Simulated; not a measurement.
The cost of calculations on CdIn

The system is a crystal of composition CdIn. A relaxation of cell and atoms at the r²SCAN level (2 atoms, 16×16×16 k mesh) needed 1.7 min, on 1 thread of an Arm Neoverse V1.

Starting cell: 2 atoms, space group Fm-3m, edges of 4.127 Å, angles of 60°, 24.86 Å³ per atom. Relaxations of cell and atoms, computed with an electronic-structure code. Settings: no spin polarisation. Each run used 1 thread of an Arm Neoverse V1.

Method  Basis        k mesh    Relaxed volume (Å³/atom)  Gap (eV)  Wall time  Notes
PBE     PAW, 420 eV  6×6×6     28.10                     none      5.3 s
r²SCAN  PAW, 500 eV  16×16×16  26.92                     none      1.7 min    also fields on a grid

No cost ratio is given, since the runs differ in settings.

The r²SCAN run was launched with:
    dft run input.yaml --threads 1 --pin off --max-ram 2560MiB --backend cpu --events-out ev --progress --plain --runs-dir out

Each time is the wall time of a single run on a host shared with other jobs, which makes it rough. The times of the program are those of a development build of December 2026. The results hold for the settings shown, and need not be converged.
